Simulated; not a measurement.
# La6N at 2 levels of theory: results, times and hardware

The system is a crystal of composition La6N. A run at the r²SCAN level (7 atoms, 12×12×2 k mesh) finished in 95 s, on 1 thread of an Intel Xeon at 2.5 GHz (Skylake/Cascade Lake). Every run below took under five minutes.

Cell: 7 atoms, space group P-3m1, edges of 3.708, 3.708 and 19.009 Å, angles of 90°, 90° and 120°, 32.33 Å³ per atom. Single points with forces and stress, run with an electronic-structure code. Settings: no spin polarisation. Hardware for each run: 1 thread of an Intel Xeon at 2.5 GHz (Skylake/Cascade Lake).

| Method | Basis | k mesh | Gap (eV) | Pressure (GPa) | Largest force (eV/Å) | Wall time |
| --- | --- | --- | --- | --- | --- | --- |
| PBE | PAW, 420 eV | 6×6×2 | none | 0.1 | 0.010 | 20 s |
| r²SCAN | PAW, 500 eV | 12×12×2 | none | 0.1 | 0.080 | 95 s |

No cost ratio is given, since the runs differ in settings.

The r²SCAN run was launched with `dft run input.yaml --threads 1 --pin off --max-ram 2560MiB --backend cpu --events-out ev --progress --plain --runs-dir out`.

Times are wall-clock times, each measured once on a host shared with other jobs, which makes it rough. The times of the program are those of a development build of December 2026. Results belong to these settings; their convergence is not shown here.
